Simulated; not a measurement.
# C2H6BBe: results and run times by method

C2H6BBe has 10 atoms, and is taken here as neutral and with spin multiplicity 2. A run at the r²SCAN-D4/def2-SVP level (81 basis functions) finished in 4.2 s, on 1 thread of an Arm Neoverse V1. Every run below took under ten seconds.

Neighbour distances include: C–C 1.42 Å, B–C 1.51 Å, Be–C 1.82 to 1.85 Å, C–H 1.08 to 1.09 Å. Single points, run with an electronic-structure code. Settings: unrestricted. Each run used 1 thread of an Arm Neoverse V1.
- r²SCAN-D4 (def2-SVP, 81 functions; no search from other starts): 4.2 s; energy −119.16850 hartree
- HF (STO-3G, 26 functions): 0.18 s; energy −117.03924 hartree

No cost ratio is given, since the runs differ in settings.

The r²SCAN-D4/def2-SVP run was launched with `dft run input.yaml --threads 1 --pin off --max-ram 2610MiB --events-out events.jsonl --progress --plain --runs-dir runs`.

Times are wall-clock times, each measured once on a shared host, where other jobs can slow it. The times of the program are those of a development build of December 2026. Unless noted, its times include a search for a lower state from other starts. The results hold for the settings shown, and need not be converged.
